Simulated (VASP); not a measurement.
# The cost of calculations on MgCdTe2

The system is an interface cell of composition MgCdTe2. A run at the HSE06 level (4 atoms, 4×3×4 k mesh) needed 38 min in VASP, with 1 MPI rank on an Intel Xeon (Emerald Rapids).

Cell: 4 atoms, edges of 4.589, 6.489 and 4.557 Å, angles of 90°. Single points with forces and stress, computed with VASP 6.6.1. Settings: plane waves to 520 eV with PAW (Cd, Mg, Te); no spin polarisation.

| Method | k mesh | Gap (eV) | Largest force (eV/Å) | Wall time | Hardware |
| --- | --- | --- | --- | --- | --- |
| PBEsol | 6×4×6 | 1.38 | 0.020 | 2.3 min | 1 MPI rank, Intel Xeon Platinum 8175M (Skylake) |
| HSE06 | 4×3×4 | 2.27 | 0.158 | 38 min | 1 MPI rank, Intel Xeon (Emerald Rapids) |

No cost ratio is given, since the runs differ in hardware and settings. The time of HSE06 includes a first step with PBE, which took 28 s. A busy host probably lengthened the run of PBEsol.

Each step of the HSE06 run was launched with `mpirun -np 1 vasp_std > vasp.out`.

Each time is the wall time of a single run on a shared host, where other jobs can slow it. Gaps lie between the cell's highest filled and lowest empty level on the k mesh. The results hold for the settings shown, and need not be converged.
